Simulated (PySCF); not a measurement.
# C8H16OP at 2 levels of theory: results, times and hardware

C8H16OP (SMILES C1CC([PH+]2CCOCC2)C1) has 26 atoms, and is taken here with a charge of +1 and with spin multiplicity 1. An NMR calculation at the PBE0/pcSseg-1 level (257 basis functions) needed 1.7 min in PySCF, on 1 thread of an Arm Neoverse N1.

Neighbour distances include: C–P 1.80 to 1.81 Å, C–O 1.40 to 1.41 Å, C–C 1.54 to 1.55 Å, P–H 1.41 Å. NMR calculations, computed with PySCF 2.14.0 (with in-house routines). Settings: pcSseg-1 (257 functions); density fitting. Each run used 1 thread of an Arm Neoverse N1.

| Method | Mean C shielding (ppm) | Mean H shielding (ppm) | HOMO–LUMO gap (eV) | Wall time | Notes |
| --- | --- | --- | --- | --- | --- |
| KT3 | 147.9 | 28.17 | 6.05 | 2.2 min |  |
| PBE0 | 152.5 | 28.18 | 8.67 | 1.7 min | continuum solvent, chloroform |

No ratio is drawn from the two times, since the runs differ in settings.

Times are wall-clock times, each measured once on a shared host, where other jobs can slow it. The results hold for the settings shown, and need not be converged.
